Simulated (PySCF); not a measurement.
# CHF at 4 levels of theory: results, times and hardware

CHF has 3 atoms, and is taken here with a charge of −1 and with spin multiplicity 4, which need not be its ground state. A run at the CCSD(T)/aug-cc-pVTZ level (115 basis functions) finished in 1.8 min in PySCF, on 1 thread of an Intel Xeon Platinum 8581C (Emerald Rapids). Every run below took under five minutes.

Neighbour distances: C–F 1.30 Å, C–H 1.10 Å. Single points, run with PySCF 2.14.0 (with in-house routines). Settings: unrestricted. Each run used 1 thread of an Intel Xeon Platinum 8581C (Emerald Rapids).

| Method | Basis | Energy (hartree) | Correlation energy (hartree) | Wall time | Notes |
| --- | --- | --- | --- | --- | --- |
| HF | aug-cc-pVTZ (115 functions) | −137.79400 | – | 0.44 s | density fitting |
| B3LYP-D3(BJ) | ma-def2-TZVP (76 functions) | −138.41202 | – | 1.0 s | density fitting |
| MP2 | aug-cc-pVTZ (115 functions) | −138.16414 | −0.37008 | 2.7 s | 2 frozen orbitals |
| CCSD(T) | aug-cc-pVTZ (115 functions) | −138.19083 | −0.39678 | 1.8 min | 2 frozen orbitals |

No ratio to HF/aug-cc-pVTZ is drawn for B3LYP-D3(BJ)/ma-def2-TZVP, MP2/aug-cc-pVTZ or CCSD(T)/aug-cc-pVTZ, since the runs differ in settings. The highest filled level lies above zero in at least one run, where the extra charge is then held only by the finite basis. MP2/aug-cc-pVTZ gives 93 % of the correlation energy of CCSD(T)/aug-cc-pVTZ.

Times are wall-clock times, each measured once on a shared host, where other jobs can slow it. Results belong to these settings; their convergence is not shown here.
